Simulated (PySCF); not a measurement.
# Timings for C5H9N3Si: B97-2 and PBE0

C5H9N3Si (SMILES C=CCn1ncc([SiH3])n1) has 18 atoms, and is taken here as neutral and with spin multiplicity 1. An NMR calculation at the PBE0/pcSseg-1 level (205 basis functions) finished in 39 s in PySCF, on 1 thread of an Arm Neoverse V2.

Neighbour distances include: Si–C 1.87 Å, N–N 1.31 Å, C–N 1.33 to 1.45 Å, C–C 1.33 to 1.50 Å. NMR calculations, computed with PySCF 2.14.0 (with in-house routines). Settings: pcSseg-1 (205 functions); density fitting. Hardware for each run: 1 thread of an Arm Neoverse V2.

| Method | Mean C shielding (ppm) | Mean H shielding (ppm) | HOMO–LUMO gap (eV) | Wall time | Notes |
| --- | --- | --- | --- | --- | --- |
| B97-2 | 63.1 | 26.06 | 6.84 | 37 s |  |
| PBE0 | 60.7 | 25.77 | 7.14 | 39 s | continuum solvent, tetrahydrofuran |

No cost ratio is given, since the runs differ in settings.

Times are wall-clock times, each measured once on a host shared with other jobs, which makes it rough. Results belong to these settings; their convergence is not shown here.
